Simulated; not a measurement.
# CH5AlFSn: results and run times by method

CH5AlFSn has 9 atoms, and is taken here with a charge of +1 and with spin multiplicity 1. A run at the r²SCAN-D4/def2-SVP level (97 basis functions) took 3.3 s, on 2 threads of an Intel Xeon at 2.5 GHz (Skylake/Cascade Lake). Every run below took under ten seconds.

Neighbour distances include: Al–Sn 3.08 Å, Al–F 1.75 Å, Al–C 1.96 Å, Al–H 1.81 Å. Single points, computed with an electronic-structure code. Each one ran with 2 threads of an Intel Xeon at 2.5 GHz (Skylake/Cascade Lake).
- r²SCAN-D4 (def2-SVP, 97 functions; no search from other starts; core potential): 3.3 s; energy −597.26774 hartree
- HF (STO-3G, 51 functions): 1.2 s; energy −6340.45350 hartree

No ratio is drawn from the two times, since the runs differ in settings.

The r²SCAN-D4/def2-SVP run was launched with `dft run input.yaml --threads 2 --pin off --max-ram 4350MiB --events-out events.jsonl --progress --plain --runs-dir runs`.

Times are wall-clock times, each measured once on a host shared with other jobs, which makes it rough. The times of the program are those of a development build of December 2026. Unless noted, its times include a search for a lower state from other starts. The results hold for the settings shown, and need not be converged.
